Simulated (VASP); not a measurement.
How long does r²SCAN take for Sn4Si3?

The system is a crystal of composition Sn4Si3. A run at the r²SCAN level (7 atoms, 6×6×6 k mesh) needed 13 min in VASP, with 1 MPI rank on an AMD EPYC (Zen 5).

Cell: 7 atoms, space group R32, edges of 6.143 Å, angles of 111.2°, 23.69 Å³ per atom. Single points with forces and stress, run with VASP 6.6.1. Settings: a 6×6×6 k mesh; no spin polarisation.

Method  Basis                   Gap (eV)  Pressure (GPa)  Largest force (eV/Å)  Wall time  Hardware                                               Notes
PBE     PAW (Si, Sn_d), 520 eV  none      −0.1            0.005                 4.1 min    1 MPI rank, Intel Xeon Platinum 8259CL (Cascade Lake)  also fields on a grid
r²SCAN  PAW (Si, Sn_d), 550 eV  none      −1.2            0.021                 13 min     1 MPI rank, AMD EPYC (Zen 5)

No ratio is drawn from the two times, since the runs differ in hardware and settings. The time of r²SCAN includes a first step with PBE, which took 3.2 min.

Each step of the r²SCAN run was launched with:
    mpirun -np 1 vasp_std > vasp.out

Times are wall-clock times, each measured once on a shared host, where other jobs can slow it. Results belong to these settings; their convergence is not shown here.
